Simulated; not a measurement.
How long does PBE0 take for CrO2F2?

CrO2F2 has 5 atoms, and is taken here with a charge of −1 and with spin multiplicity 2. A run at the PBE0-D4/def2-TZVPD level (208 basis functions) took 13 s, on 4 threads of an Arm Neoverse V1, building on an earlier run.

Neighbour distances: Cr–F 1.69 Å, Cr–O 1.54 Å. Single points, computed with an electronic-structure code. Settings: def2-TZVPD (208 functions); unrestricted; no search from other starts; started from an earlier run. Hardware for each run: 4 threads of an Arm Neoverse V1.

Method     Energy (hartree)  Wall time
PBE-D4     −1394.44730       3.7 s
r²SCAN-D4  −1394.81854       7.5 s
PBE0-D4    −1394.38436       13 s

No ratio to PBE-D4 is drawn for r²SCAN-D4 or PBE0-D4, because of a start from an earlier run. The highest filled level lies above zero in at least one run, where the extra charge is then held only by the finite basis.

The PBE0-D4 run was launched with:
    dft run in.yaml --threads 4 --pin off --events-out ev --progress --plain --max-ram 3916MiB

Times are wall-clock times, each measured once on a shared host, where other jobs can slow it. The times of the program are those of a development build of December 2026. The results hold for the settings shown, and need not be converged.
